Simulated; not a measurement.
# Timings for C6H3FOS: r²SCAN, CCSD(T) and more

C6H3FOS (SMILES Fc1coc2ccsc12) has 12 atoms, and is taken here as neutral and with spin multiplicity 1. A run at the CCSD(T)/def2-SVP level (145 basis functions) needed 34 s, on 4 threads of an Arm Neoverse V2. Every run below took under a minute.

Neighbour distances include: C–S 1.73 to 1.75 Å, C–F 1.33 Å, C–O 1.35 to 1.37 Å, C–C 1.37 to 1.43 Å. Single points, run with an electronic-structure code. Hardware for each run: 4 threads of an Arm Neoverse V2.
- MP2 (def2-TZVPP, 332 functions; 13 frozen orbitals): 9.9 s; energy −802.47055 hartree, correlation energy −1.58171 hartree
- CCSD(T) (def2-SVP, 145 functions; 13 frozen orbitals): 34 s; energy −801.62832 hartree, correlation energy −1.35008 hartree

No cost ratio is given, since the runs differ in settings.

Another geometry was used too. Neighbour distances include: C–S 1.72 to 1.73 Å, C–F 1.33 Å, C–O 1.34 to 1.35 Å, C–C 1.36 to 1.41 Å. Single point, computed with an electronic-structure code. Settings: def2-SVP (145 functions); no search from other starts. r²SCAN-D4 took 2.2 s on 4 threads of an Arm Neoverse V2. Result: energy −802.99380 hartree.

The CCSD(T)/def2-SVP run was launched with `dft run input.yaml --threads 4 --pin off --max-ram 7830MiB --events-out events.jsonl --progress --plain --runs-dir runs`.

Each time is the wall time of a single run on a shared host, where other jobs can slow it. The program was a development build of December 2026, and later builds may differ in speed. Unless noted, its times include a search for a lower state from other starts. Results belong to these settings; their convergence is not shown here.
